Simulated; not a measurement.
Timings for C2H3F2O: PBE, B3LYP and more

C2H3F2O (SMILES [O]CC(F)F) has 8 atoms, and is taken here as neutral and with spin multiplicity 2. A geometry optimisation at the B3LYP-D4/def2-TZVPP level (197 basis functions) needed 2.2 min, on 4 threads of an Intel Xeon at 2.5 GHz (Skylake/Cascade Lake).

Neighbour distances at the start: C–F 1.36 to 1.37 Å, C–O 1.34 Å, C–C 1.53 Å, C–H 1.12 to 1.13 Å. Geometry optimisations, run with an electronic-structure code. Settings: unrestricted.

Method     Basis                       Energy (hartree)  Dipole (D)  Wall time  Hardware
PBE-D4     def2-SVP (85 functions)     −352.21310        1.53        45 s       2 threads, Intel Xeon at 2.5 GHz (Skylake/Cascade Lake)
r²SCAN-D4  def2-TZVPP (197 functions)  −352.84085        1.64        2.5 min    4 threads, Intel Xeon at 2.5 GHz (Skylake/Cascade Lake)
HF         6-31G* (81 functions)       −351.17163        1.69        35 s       2 threads, Intel Xeon at 2.5 GHz (Skylake/Cascade Lake)
B3LYP-D4   def2-TZVPP (197 functions)  −353.01076        1.64        2.2 min    4 threads, Intel Xeon at 2.5 GHz (Skylake/Cascade Lake)
PBE0-D4    def2-TZVPP (197 functions)  −352.64386        1.60        2.1 min    4 threads, Intel Xeon at 2.5 GHz (Skylake/Cascade Lake)

No ratio to PBE-D4/def2-SVP is drawn for r²SCAN-D4/def2-TZVPP, B3LYP-D4/def2-TZVPP or PBE0-D4/def2-TZVPP, since the runs differ in hardware and settings.

The B3LYP-D4/def2-TZVPP run was launched with:
    dft run input.yaml --threads 4 --pin off --max-ram 10240MiB --backend cpu --events-out ev --progress --plain --runs-dir out

Each time is the wall time of a single run on a shared host, where other jobs can slow it. The program was a development build of December 2026, and later builds may differ in speed. Unless noted, its times include a search for a lower state from other starts. Results belong to these settings; their convergence is not shown here.
